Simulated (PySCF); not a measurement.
# How long does B3LYP take for C4H5ClN?

C4H5ClN (SMILES CC[C-](Cl)C#N) has 11 atoms, and is taken here with a charge of −1 and with spin multiplicity 1. A TDDFT calculation at the B3LYP/def2-SVPD level (167 basis functions) finished in 34 s in PySCF, on 1 thread of an Intel Xeon at 2.5 GHz. Every run below took under a minute.

Neighbour distances: C–Cl 1.82 Å, C–N 1.17 Å, C–C 1.37 to 1.53 Å, C–H 1.09 to 1.11 Å. NMR calculation, computed with PySCF 2.14.0 (with in-house routines). Settings: pcSseg-1 (134 functions); density fitting. PBE0 took 7.3 s on 1 thread of an Arm Neoverse V2. Result: mean C shielding 117.6 ppm, mean H shielding 30.21 ppm, HOMO–LUMO gap 4.77 eV.

Another geometry was used too. Neighbour distances: C–Cl 1.82 Å, C–N 1.18 Å, C–C 1.39 to 1.53 Å, C–H 1.10 to 1.11 Å. TDDFT calculation with polarisability, run with PySCF 2.14.0 (with in-house routines). Settings: def2-SVPD (167 functions); density fitting; continuum solvent, methanol. B3LYP (6 singlets) took 34 s on 1 thread of an Intel Xeon at 2.5 GHz. Result: lowest singlet excitation 3.01 eV, HOMO–LUMO gap 4.31 eV.

Times are wall-clock times, each measured once on a host shared with other jobs, which makes it rough. The results hold for the settings shown, and need not be converged.
